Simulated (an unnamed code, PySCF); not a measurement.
The cost of calculations on C6H8FP

C6H8FP (SMILES C=CC1=C(F)CPC1) has 16 atoms, and is taken here as neutral and with spin multiplicity 1. A run at the CCSD(T)/def2-SVP level (156 basis functions) took 52 s in the unnamed code, on 4 threads of an Arm Neoverse V1.

Neighbour distances include: C–P 1.88 to 1.89 Å, C–F 1.34 Å, C–C 1.35 to 1.51 Å, P–H 1.43 Å. Single points, run with the unnamed code. Each run used 4 threads of an Arm Neoverse V1.

Method   Basis                       Energy (hartree)  Correlation energy (hartree)  Wall time  Notes
MP2      def2-TZVPP (371 functions)  −673.50843        −1.36871                      15 s       12 frozen orbitals
CCSD(T)  def2-SVP (156 functions)    −672.85433        −1.21307                      52 s       12 frozen orbitals

No ratio is drawn from the two times, since the runs differ in settings.

Another geometry was used too. Neighbour distances include: C–P 1.87 Å, C–F 1.35 Å, C–C 1.33 to 1.50 Å, P–H 1.40 Å. NMR calculation with field gradients, computed with PySCF 2.14.0 (with in-house routines). Settings: pcSseg-1 (183 functions); density fitting; PBE0. Result: mean C shielding 85.9 ppm, mean H shielding 27.73 ppm, HOMO–LUMO gap 5.73 eV.

Another geometry was used too. Neighbour distances include: C–P 1.87 Å, C–F 1.35 Å, C–C 1.33 to 1.51 Å, P–H 1.40 Å. Single point, computed with the unnamed code. Settings: def2-SVP (156 functions); no search from other starts. r²SCAN-D4 took 2.4 s on 4 threads of an Arm Neoverse V1. Result: energy −674.04819 hartree.

The CCSD(T)/def2-SVP run was launched with:
    dft run input.yaml --threads 4 --pin off --max-ram 7830MiB --events-out events.jsonl --progress --plain --runs-dir runs

Each time is the wall time of a single run on a host shared with other jobs, which makes it rough. The times of the unnamed code are those of a development build of December 2026. Unless noted, its times include a search for a lower state from other starts. The results hold for the settings shown, and need not be converged.
